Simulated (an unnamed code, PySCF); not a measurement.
# What r²SCAN and CCSD(T) cost for C4H8N2O

C4H8N2O (SMILES CN(C=O)CC=N) has 15 atoms, and is taken here as neutral and with spin multiplicity 1. A run at the CCSD(T)/def2-SVP level (138 basis functions) finished in 29 s in the unnamed code, on 4 threads of an Arm Neoverse V1.

Neighbour distances include: C–O 1.22 Å, C–N 1.28 to 1.45 Å, C–C 1.52 Å, N–H 1.04 Å. Single points, computed with the unnamed code. Each run used 4 threads of an Arm Neoverse V1.

| Method | Basis | Energy (hartree) | Correlation energy (hartree) | Wall time | Notes |
| --- | --- | --- | --- | --- | --- |
| MP2 | def2-TZVPP (329 functions) | −341.30507 | −1.30569 | 8.4 s | 7 frozen orbitals |
| CCSD(T) | def2-SVP (138 functions) | −340.76386 | −1.15239 | 29 s | 7 frozen orbitals |

No ratio is drawn from the two times, since the runs differ in settings.

Another geometry was used too. Neighbour distances include: C–O 1.21 Å, C–N 1.26 to 1.44 Å, C–C 1.51 Å, N–H 1.03 Å. Single point, computed with PySCF 2.14.0 (with in-house routines). Settings: def2-TZVP (265 functions); density fitting; B3LYP-D3(BJ). Result: energy −342.11133 hartree, HOMO–LUMO gap 6.74 eV, dipole 4.10 D.

Another geometry was used too. Neighbour distances include: C–O 1.21 Å, C–N 1.25 to 1.45 Å, C–C 1.51 Å, N–H 1.02 Å. Single point, computed with the unnamed code. Settings: def2-SVP (138 functions); no search from other starts. r²SCAN-D4 took 1.6 s on 4 threads of an Arm Neoverse V1. Result: energy −341.50288 hartree.

The CCSD(T)/def2-SVP run was launched with `dft run input.yaml --threads 4 --pin off --max-ram 7830MiB --events-out events.jsonl --progress --plain --runs-dir runs`.

Each time is the wall time of a single run on a host shared with other jobs, which makes it rough. The times of the unnamed code are those of a development build of December 2026. Unless noted, its times include a search for a lower state from other starts. The results hold for the settings shown, and need not be converged.
